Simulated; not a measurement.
# GaPN2H8 at 2 levels of theory: results, times and hardware

GaPN2H8 has 12 atoms, and is taken here as neutral and with spin multiplicity 1. A geometry optimisation at the PBE0-D4/def2-SVP level (118 basis functions) finished in 63 s, on 4 threads of an Arm Neoverse V2. Every run below took under five minutes.

Neighbour distances at the start: Ga–N 1.81 Å, Ga–H 1.57 Å, P–H 1.43 Å, N–H 1.01 Å. No bond of normal length joins GaN2H5 and PH3, which come within 1.87 Å. Geometry optimisation, computed with an electronic-structure code. Settings: def2-SVP (118 functions). PBE0-D4 took 63 s on 4 threads of an Arm Neoverse V2. Result: energy −2379.58976 hartree, dipole 1.52 D.

Neighbour distances at the start: Ga–N 1.83 to 1.90 Å, Ga–H 1.56 Å, P–H 1.43 to 1.44 Å, N–H 1.02 to 1.03 Å. No bond of normal length joins GaN2H5 and PH3, which come within 2.26 Å. Geometry optimisation, run with an electronic-structure code. Settings: def2-SVP (118 functions). PBE took 23 s on 4 threads of an Arm Neoverse V1. Result: energy −2379.49731 hartree, dipole 1.96 D.

The PBE0-D4 run was launched with `dft run input.yaml --threads 4 --pin off --max-ram 5120MiB --backend cpu --events-out ev --progress --plain --runs-dir out`.

Each time is the wall time of a single run on a shared host, where other jobs can slow it. The times of the program are those of a development build of December 2026. Unless noted, its times include a search for a lower state from other starts. Results belong to these settings; their convergence is not shown here.
